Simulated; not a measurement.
# What PBE and CCSD(T) cost for C2H6GeOSi

C2H6GeOSi (SMILES [SiH3]C#C[O][GeH3]) has 11 atoms, and is taken here as neutral and with spin multiplicity 1. A run at the CCSD(T)/def2-TZVPP level (267 basis functions) took 4.9 min, on 4 threads of an Arm Neoverse V1. Every run below took under ten minutes.

Neighbour distances include: Ge–O 1.83 Å, Si–C 1.80 Å, C–O 1.28 Å, C–C 1.21 Å. Single points, computed with an electronic-structure code. Hardware for each run: 4 threads of an Arm Neoverse V1.

| Method | Basis | Energy (hartree) | Correlation energy (hartree) | HOMO–LUMO gap (eV) | Dipole (D) | Wall time | Notes |
| --- | --- | --- | --- | --- | --- | --- | --- |
| PBE-D4 | def2-TZVPP (267 functions) | −2520.89935 | – | 4.15 | 3.80 | 3.0 s | also forces |
| r²SCAN-D4 | def2-TZVPP (267 functions) | −2521.42822 | – | 4.70 | 3.90 | 6.5 s | also forces |
| B3LYP-D4 | def2-TZVPP (267 functions) | −2521.63689 | – | 5.79 | 3.78 | 6.5 s | also forces |
| PBE0-D4 | def2-TZVPP (267 functions) | −2520.98763 | – | 6.26 | – | 4.1 s |  |
| ωB97X-V | def2-TZVPP (267 functions) | −2521.26162 | – | 10.66 | – | 11 s |  |
| B2PLYP | def2-TZVPP (267 functions) | −2520.94182 | – | – | – | 7.5 s | 17 frozen orbitals |
| MP2 | def2-QZVPP (510 functions) | −2519.69643 | −1.22445 | – | – | 29 s | 17 frozen orbitals |
| CCSD(T) | def2-TZVPP (267 functions) | −2519.40238 | −0.98859 | – | – | 4.9 min | 17 frozen orbitals |

On like hardware and at like settings, r²SCAN-D4/def2-TZVPP took about 2.2 times as long as PBE-D4/def2-TZVPP, and B3LYP-D4/def2-TZVPP about 2.2 times. No ratio to PBE-D4/def2-TZVPP is drawn for the other higher levels, since the runs differ in settings.

The CCSD(T)/def2-TZVPP run was launched with `dft run in.yaml --threads 4 --pin off --events-out ev --progress --plain --max-ram 10444MiB`.

Each time is the wall time of a single run on a shared host, where other jobs can slow it. The program was a development build of December 2026, and later builds may differ in speed. Unless noted, its times include a search for a lower state from other starts. The results hold for the settings shown, and need not be converged.
